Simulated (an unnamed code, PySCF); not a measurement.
# The cost of calculations on C5H5N

C5H5N has 11 atoms, and is taken here as neutral and with spin multiplicity 1. A run at the CCSD(T)/cc-pVQZ level (480 basis functions) took 22 s in the unnamed code, on one NVIDIA H100 GPU and 5 threads of an AMD EPYC 7R13 (Zen 3).

Neighbour distances: C–N 1.34 Å, C–C 1.39 Å, C–H 1.09 Å. Single points, computed with the unnamed code.

| Method | Basis | Energy (hartree) | Correlation energy (hartree) | HOMO–LUMO gap (eV) | Wall time | Hardware | Notes |
| --- | --- | --- | --- | --- | --- | --- | --- |
| LDA | cc-pVQZ (480 functions) | −246.15897 | – | – | 3.7 s | 1 × NVIDIA H100 + 5 threads, AMD EPYC 7R13 (Zen 3) |  |
| PBE | cc-pVQZ (480 functions) | −248.07045 | – | 4.07 | 4.7 s | 1 × NVIDIA H100 + 5 threads, AMD EPYC 7R13 (Zen 3) |  |
| r²SCAN | cc-pVQZ (480 functions) | −248.24061 | – | – | 2.1 s | 1 × NVIDIA H100 + 5 threads, AMD EPYC 7R13 (Zen 3) |  |
| HF | cc-pVTZ (250 functions) | −246.77873 | – | – | 35 s | 1 thread, AMD EPYC 7R13 (Zen 3) | unrestricted |
| B3LYP | cc-pVQZ (480 functions) | −248.39139 | – | – | 3.2 s | 1 × NVIDIA H100 + 5 threads, AMD EPYC 7R13 (Zen 3) |  |
| PBE0 | cc-pVQZ (480 functions) | −248.08647 | – | 6.58 | 3.5 s | 1 × NVIDIA H100 + 5 threads, AMD EPYC 7R13 (Zen 3) |  |
| ωB97M-V | cc-pVQZ (480 functions) | −248.28574 | – | 10.91 | 4.8 s | 1 × NVIDIA H100 + 5 threads, AMD EPYC 7R13 (Zen 3) |  |
| B2PLYP | cc-pVQZ (480 functions) | −248.19007 | – | – | 6.0 s | 1 × NVIDIA H100 + 5 threads, AMD EPYC 7R13 (Zen 3) | 6 frozen orbitals |
| RPA@PBE | cc-pVQZ (480 functions) | −248.40156 | −1.66529 | – | 4.8 s | 1 × NVIDIA H100 + 5 threads, AMD EPYC 7R13 (Zen 3) | 6 frozen orbitals |
| MRCISD+Q(8,8) | 6-31G (64 functions) | −247.17167 | – | – | 8.5 s | 1 × NVIDIA H100 + 5 threads, AMD EPYC 7R13 (Zen 3) | frozen core |
| CCSD(T) | cc-pVQZ (480 functions) | −247.90295 | −1.11189 | – | 22 s | 1 × NVIDIA H100 + 5 threads, AMD EPYC 7R13 (Zen 3) | 6 frozen orbitals |
| BCCD(T) | cc-pVQZ (480 functions) | −247.90328 | −1.11222 | – | 25 s | 1 × NVIDIA H100 + 5 threads, AMD EPYC 7R13 (Zen 3) | 6 frozen orbitals |
| CCSDT(Q) | cc-pVDZ (109 functions) | −247.59747 | −0.88303 | – | 65 s | 1 × NVIDIA H100 + 5 threads, AMD EPYC 7R13 (Zen 3) | 6 frozen orbitals |
| CCSDTQ | STO-3G (35 functions) | −244.06466 | −0.42661 | – | 30 s | 1 × NVIDIA H100 + 5 threads, AMD EPYC 7R13 (Zen 3) | 6 frozen orbitals |

No ratio to PBE/cc-pVQZ is drawn for the higher levels, because of different settings or a GPU on a shared host. ⟨S²⟩ of the unrestricted determinant reaches 0.48, against 0.00 for a pure spin state.

Another geometry was used too. Neighbour distances: C–N 1.33 Å, C–C 1.39 Å, C–H 1.08 to 1.09 Å. Single points, run with PySCF 2.14.0. Settings: density fitting. Each one ran with 2 threads of an AMD EPYC (Zen 3).

| Method | Basis | Energy (hartree) | Correlation energy (hartree) | HOMO–LUMO gap (eV) | Dipole (D) | Notes |
| --- | --- | --- | --- | --- | --- | --- |
| PBE-D4 | def2-TZVPP (256 functions) | −248.06864 | – | 4.07 | 2.16 |  |
| r²SCAN-D4 | def2-TZVPP (256 functions) | −248.23272 | – | 4.57 | 2.19 |  |
| ωB97M-V | def2-TZVPP (256 functions) | −248.27725 | – | 11.03 | 2.22 |  |
| B2PLYP | def2-TZVPP (256 functions) | −248.16219 | – | – | – | 6 frozen orbitals |
| MP2 | def2-QZVPP (492 functions) | −247.83823 | −1.04265 | – | – | 6 frozen orbitals |
| CCSD(T) | def2-SVP (109 functions) | −247.38639 | −0.87500 | – | – | 6 frozen orbitals |

Neighbour distances at the start: C–N 1.34 Å, C–C 1.40 to 1.41 Å, C–H 1.10 to 1.11 Å. Geometry optimisations, computed with the unnamed code.

| Method | Basis | Energy (hartree) | Dipole (D) | Wall time | Hardware |
| --- | --- | --- | --- | --- | --- |
| PBE-D4 | def2-SVP (109 functions) | −247.80061 | 2.09 | 4.7 s | 4 threads, Intel Xeon Platinum 8259CL (Cascade Lake) |
| r²SCAN-D4 | def2-TZVPP (256 functions) | −248.23276 | 2.21 | 28 s | 4 threads, Arm Neoverse V2 |
| B3LYP-D4 | def2-TZVPP (256 functions) | −248.39695 | 2.22 | 23 s | 4 threads, Arm Neoverse V2 |

No ratio to PBE-D4/def2-SVP is drawn for r²SCAN-D4/def2-TZVPP or B3LYP-D4/def2-TZVPP, since the runs differ in hardware and settings.

The CCSD(T)/cc-pVQZ run was launched with `dft run in.yaml --threads 5 --pin off --events-out ev --progress --plain --max-ram 130560MiB --backend cuda --devices 0, --max-vram 75GiB`.

Each time is the wall time of a single run on a shared host, where other jobs can slow it. The unnamed code was a development build of December 2026, and later builds may differ in speed. Unless noted, its times include a search for a lower state from other starts. Results belong to these settings; their convergence is not shown here.
